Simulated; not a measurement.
# SiN4H8: results and run times by method

SiN4H8 has 13 atoms, and is taken here as neutral and with spin multiplicity 3, which need not be its ground state. A run at the r²SCAN-D4/def2-SVP level (114 basis functions) needed 11 s, on 2 threads of an AMD EPYC (Zen 3).

Neighbour distances: Si–N 1.68 to 1.75 Å, N–H 1.01 Å. No bond of normal length joins SiN4H7 and H, which come within 2.03 Å. Single points, computed with an electronic-structure code. Settings: unrestricted. Each one ran with 2 threads of an AMD EPYC (Zen 3).

| Method | Basis | Energy (hartree) | Wall time | Notes |
| --- | --- | --- | --- | --- |
| r²SCAN-D4 | def2-SVP (114 functions) | −512.85143 | 11 s | no search from other starts |
| HF | STO-3G (37 functions) | −505.11113 | 1.8 s |  |

No ratio is drawn from the two times, since the runs differ in settings.

The r²SCAN-D4/def2-SVP run was launched with `dft run input.yaml --threads 2 --pin off --max-ram 4350MiB --events-out events.jsonl --progress --plain --runs-dir runs`.

Each time is the wall time of a single run on a shared host, where other jobs can slow it. The program was a development build of December 2026, and later builds may differ in speed. Unless noted, its times include a search for a lower state from other starts. Results belong to these settings; their convergence is not shown here.
